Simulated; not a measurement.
# KLi3: results and run times by method

The system is a crystal of composition KLi3. A run at the HSE06 level (4 atoms, 4×4×4 k mesh) took 18 s, on 2 threads of an AMD EPYC 9R45 (Zen 5). Every run below took under a minute.

Starting cell: 4 atoms, space group Fm-3m, edges of 5.343 Å, angles of 60°, 26.96 Å³ per atom. Relaxation of cell and atoms, computed with an electronic-structure code. Settings: plane waves to 420 eV with PAW; a 10×10×10 k mesh; no spin polarisation. PBE-D3(BJ) took 8.1 s on 1 thread of an Intel Xeon 6975P-C (Granite Rapids). Result: relaxed volume 29.96 Å³/atom, no gap.

Another cell: 4 atoms, space group Fm-3m, edges of 5.958 Å, angles of 60°, 37.38 Å³ per atom. Single point with optical spectra, computed with an electronic-structure code. Settings: plane waves to 420 eV with PAW; a 4×4×4 k mesh; no spin polarisation. HSE06 took 18 s on 2 threads of an AMD EPYC 9R45 (Zen 5). Result: no gap.

The HSE06 run was launched with `dft run input.yaml --threads 2 --pin off --max-ram 5632MiB --backend cpu --events-out ev --progress --plain --runs-dir out`.

Times are wall-clock times, each measured once on a shared host, where other jobs can slow it. The program was a development build of December 2026, and later builds may differ in speed. The results hold for the settings shown, and need not be converged.
